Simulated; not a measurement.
# C2H6Ga at 2 levels of theory: results, times and hardware

C2H6Ga (SMILES [CH3][Ga+][CH3]) has 9 atoms, and is taken here with a charge of +1 and with spin multiplicity 3, which need not be its ground state. A run at the CCSD(T)/def2-TZVP level (146 basis functions) needed 3.1 min, on 1 thread of an Arm Neoverse V2. Every run below took under five minutes.

Neighbour distances: Ga–C 2.29 to 2.30 Å, C–H 1.09 Å. Single point, run with an electronic-structure code. Settings: def2-TZVP (146 functions); unrestricted. CCSD(T) (11 frozen orbitals) took 3.1 min on 1 thread of an Arm Neoverse V2. Result: energy −2002.76213 hartree, correlation energy −0.55670 hartree.

Another geometry was used too. Neighbour distances: Ga–C 1.94 Å, C–H 1.09 Å. Single point, run with an electronic-structure code. Settings: def2-TZVPD (182 functions); unrestricted. PBE0 took 84 s on 1 thread of an Arm Neoverse V2. Result: energy −2003.89297 hartree.

The CCSD(T)/def2-TZVP run was launched with `dft run input.yaml --threads 1 --pin off --max-ram 2610MiB --events-out events.jsonl --progress --plain --runs-dir runs`.

Times are wall-clock times, each measured once on a shared host, where other jobs can slow it. The times of the program are those of a development build of December 2026. Unless noted, its times include a search for a lower state from other starts. Results belong to these settings; their convergence is not shown here.
